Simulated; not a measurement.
# How long does CCSDT(Q) take for GeSiH2?

GeSiH2 has 4 atoms, and is taken here with a charge of +1 and with spin multiplicity 4, which need not be its ground state. A run at the CCSDT(Q)/cc-pVDZ level (55 basis functions) took 16 s, on 1 thread of an Arm Neoverse V1. Every run below took under a minute.

Neighbour distances: Ge–Si 2.33 Å, Ge–H 1.55 Å. Single points, computed with an electronic-structure code. Hardware for each run: 1 thread of an Arm Neoverse V1.

| Method | Basis | Energy (hartree) | Correlation energy (hartree) | Wall time | Notes |
| --- | --- | --- | --- | --- | --- |
| BLYP | cc-pVDZ (55 functions) | −2367.28481 | – | 3.4 s | unrestricted |
| PBE | cc-pVDZ (55 functions) | −2366.76457 | – | 3.2 s | unrestricted |
| B97M-V | cc-pVDZ (55 functions) | −2366.76444 | – | 15 s | unrestricted |
| r²SCAN | cc-pVDZ (55 functions) | −2367.19012 | – | 9.0 s | unrestricted; also forces |
| HF | cc-pVDZ (55 functions) | −2365.05478 | – | 1.4 s | unrestricted |
| B3LYP | cc-pVDZ (55 functions) | −2367.29069 | – | 2.5 s | unrestricted |
| PBE0 | cc-pVDZ (55 functions) | −2366.84488 | – | 3.2 s | unrestricted; also forces |
| ωB97M-V | cc-pVDZ (55 functions) | −2367.08111 | – | 14 s | unrestricted; also forces |
| B2PLYP | cc-pVDZ (55 functions) | −2366.68131 | – | 3.5 s | 19 frozen orbitals; unrestricted |
| MP2 | def2-SVP (60 functions) | −2364.84723 | −0.12069 | 2.4 s | 19 frozen orbitals; restricted open-shell; also forces |
| RPA@PBE | cc-pVDZ (55 functions) | −2365.30029 | −0.27886 | 4.8 s | 19 frozen orbitals; unrestricted |
| CCSD | def2-mTZVP (64 functions) | −2365.21788 | −0.13778 | 4.2 s | 19 frozen orbitals; unrestricted; density fitting |
| CCSDT(Q) | cc-pVDZ (55 functions) | −2365.21688 | −0.16209 | 16 s | 19 frozen orbitals; unrestricted |

No ratio to PBE/cc-pVDZ is drawn for the higher levels, because of different settings or searches for a lower state.

The CCSDT(Q)/cc-pVDZ run was launched with `dft run in.yaml --threads 1 --pin off --events-out ev --progress --plain --max-ram 2393MiB`.

Each time is the wall time of a single run on a host shared with other jobs, which makes it rough. The times of the program are those of a development build of December 2026. Unless noted, its times include a search for a lower state from other starts. The results hold for the settings shown, and need not be converged.
